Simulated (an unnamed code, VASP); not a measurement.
# Cs4Pb4IBr11 at 3 levels of theory: results, times and hardware

The system is a periodic cell of composition Cs4Pb4IBr11. A run at the HSE06 level (40 atoms, 1×1×1 k mesh) took 14 s in the unnamed code, on one NVIDIA H100 GPU and 11 threads of an AMD EPYC 7R13 (Zen 3).

Cell: 40 atoms, space group P1, edges of 11.662 Å, angles of 90°, 39.65 Å³ per atom. Single points with forces, populations and analysis of states, computed with the unnamed code. Settings: a 1×1×1 k mesh; no spin polarisation.

| Method | Basis | Gap (eV) | Largest force (eV/Å) | Wall time | Hardware |
| --- | --- | --- | --- | --- | --- |
| PBE | PAW, 420 eV | 1.88 | 0.360 | 9.6 s | 11 threads, AMD EPYC 7R13 (Zen 3) |
| r²SCAN | PAW, 500 eV | 2.28 | 0.308 | 20 s | 11 threads, AMD EPYC 7R13 (Zen 3) |
| HSE06 | PAW, 420 eV | 2.62 | 0.319 | 14 s | 1 × NVIDIA H100 + 11 threads, AMD EPYC 7R13 (Zen 3) |

No ratio to PBE is drawn for r²SCAN or HSE06, since the runs differ in hardware or settings. From PBE to HSE06 the gap goes from 1.88 to 2.62 eV.

The cell is the same as above. Single points with forces and stress, run with VASP 6.6.1. Settings: a 1×1×1 k mesh; no spin polarisation.

| Method | Basis | Gap (eV) | Pressure (GPa) | Largest force (eV/Å) | Hardware | Notes |
| --- | --- | --- | --- | --- | --- | --- |
| PBE | PAW (Br, Cs_sv, I, Pb_d), 500 eV | 1.88 | 2.5 | 0.357 | 1 MPI rank, AMD EPYC (Zen 5) |  |
| r²SCAN | PAW (Br, Cs_sv, I, Pb_d), 550 eV | 2.29 | 1.9 | 0.307 | 1 MPI rank, AMD EPYC (Zen 5) |  |
| HSE06 | PAW (Br, Cs_sv, I, Pb_d), 400 eV | 2.63 | 2.0 | 0.320 | 1 × NVIDIA H100 + 4 MPI ranks, AMD EPYC 7R13 (Zen 3) | PRECFOCK = Fast |

The HSE06 (unnamed code) run was launched with `dft run in.yaml --threads 11 --pin off --max-ram 102600MiB --runs-dir r --events-out ev --progress --plain --backend cuda --devices 0, --max-vram 75GiB`.

Each time is the wall time of a single run on a shared host, where other jobs can slow it. Other jobs may have used the GPU too. The times of the unnamed code are those of a development build of December 2026. Gaps are read on the k mesh, which can miss the band edges. The results hold for the settings shown, and need not be converged.
